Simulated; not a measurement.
# CH2AlKSi: results and run times by method

CH2AlKSi has 6 atoms, and is taken here as neutral and with spin multiplicity 1. A run at the r²SCAN-D4/def2-SVP level (84 basis functions) needed 0.94 s, on 2 threads of an Intel Xeon Platinum 8581C (Emerald Rapids). Every run below took under ten seconds.

Neighbour distances include: K–Si 3.14 Å, Al–Si 2.62 Å, K–C 2.55 Å, Si–C 1.75 Å. Single points, run with an electronic-structure code. Each one ran with 2 threads of an Intel Xeon Platinum 8581C (Emerald Rapids).

| Method | Basis | Energy (hartree) | Wall time | Notes |
| --- | --- | --- | --- | --- |
| r²SCAN-D4 | def2-SVP (84 functions) | −1170.68962 | 0.94 s | no search from other starts |
| HF | STO-3G (38 functions) | −1156.08540 | 0.14 s |  |

No ratio is drawn from the two times, since the runs differ in settings.

The r²SCAN-D4/def2-SVP run was launched with `dft run input.yaml --threads 2 --pin off --max-ram 4350MiB --events-out events.jsonl --progress --plain --runs-dir runs`.

Times are wall-clock times, each measured once on a host shared with other jobs, which makes it rough. The times of the program are those of a development build of December 2026. Unless noted, its times include a search for a lower state from other starts. The results hold for the settings shown, and need not be converged.
